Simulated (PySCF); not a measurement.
# Timings for C6H7N2: OPBE and PBE0

C6H7N2 (SMILES c1c[n-]c(C2CC2)n1) has 15 atoms, and is taken here with a charge of −1 and with spin multiplicity 1. An NMR calculation at the PBE0/pcSseg-1 level (171 basis functions) took 40 s in PySCF, on 1 thread of an Arm Neoverse N1. Every run below took under a minute.

Neighbour distances: C–N 1.34 to 1.36 Å, C–C 1.37 to 1.51 Å, C–H 1.08 to 1.09 Å. NMR calculations with field gradients, run with PySCF 2.14.0 (with in-house routines). Settings: density fitting. Hardware for each run: 1 thread of an Arm Neoverse N1.

| Method | Basis | Mean C shielding (ppm) | Mean H shielding (ppm) | HOMO–LUMO gap (eV) | Wall time | Notes |
| --- | --- | --- | --- | --- | --- | --- |
| OPBE | 6-311G** (186 functions) | 122.3 | 29.59 | 3.86 | 57 s | also a triplet excitation |
| PBE0 | pcSseg-1 (171 functions) | 113.5 | 29.38 | 5.71 | 40 s | also fields on a grid |

No ratio is drawn from the two times, since the runs differ in settings.

Times are wall-clock times, each measured once on a shared host, where other jobs can slow it. The results hold for the settings shown, and need not be converged.
